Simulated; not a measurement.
# How long does CCSD(T) take for C3H4N2OS?

C3H4N2OS (SMILES OCc1ncsn1) has 11 atoms, and is taken here as neutral and with spin multiplicity 1. A run at the CCSD(T)/def2-SVP level (122 basis functions) took 17 s, on 2 threads of an Intel Xeon at 2.7 GHz. Every run below took under a minute.

Neighbour distances include: N–S 1.66 Å, C–S 1.72 Å, C–O 1.39 Å, C–N 1.30 to 1.36 Å. Single points, computed with an electronic-structure code. Each one ran with 2 threads of an Intel Xeon at 2.7 GHz.
- PBE0 (def2-SVPD, 182 functions; also forces): 6.0 s; energy −698.83230 hartree, HOMO–LUMO gap 6.18 eV, dipole 3.18 D
- MP2 (def2-TZVPP, 284 functions; 11 frozen orbitals): 9.6 s; energy −698.61768 hartree, correlation energy −1.28673 hartree
- CCSD(T) (def2-SVP, 122 functions; 11 frozen orbitals): 17 s; energy −697.94146 hartree, correlation energy −1.10868 hartree

No ratio to PBE0/def2-SVPD is drawn for MP2/def2-TZVPP or CCSD(T)/def2-SVP, since the runs differ in settings.

Another geometry was used too. Neighbour distances include: N–S 1.63 Å, C–S 1.73 Å, C–O 1.40 Å, C–N 1.29 to 1.35 Å. Single point, run with an electronic-structure code. Settings: def2-SVP (122 functions); no search from other starts. r²SCAN-D4 took 2.1 s on 2 threads of an Intel Xeon at 2.7 GHz. Result: energy −699.08680 hartree.

The CCSD(T)/def2-SVP run was launched with `dft run input.yaml --threads 2 --pin off --max-ram 4350MiB --events-out events.jsonl --progress --plain --runs-dir runs`.

Each time is the wall time of a single run on a shared host, where other jobs can slow it. The times of the program are those of a development build of December 2026. Unless noted, its times include a search for a lower state from other starts. Results belong to these settings; their convergence is not shown here.
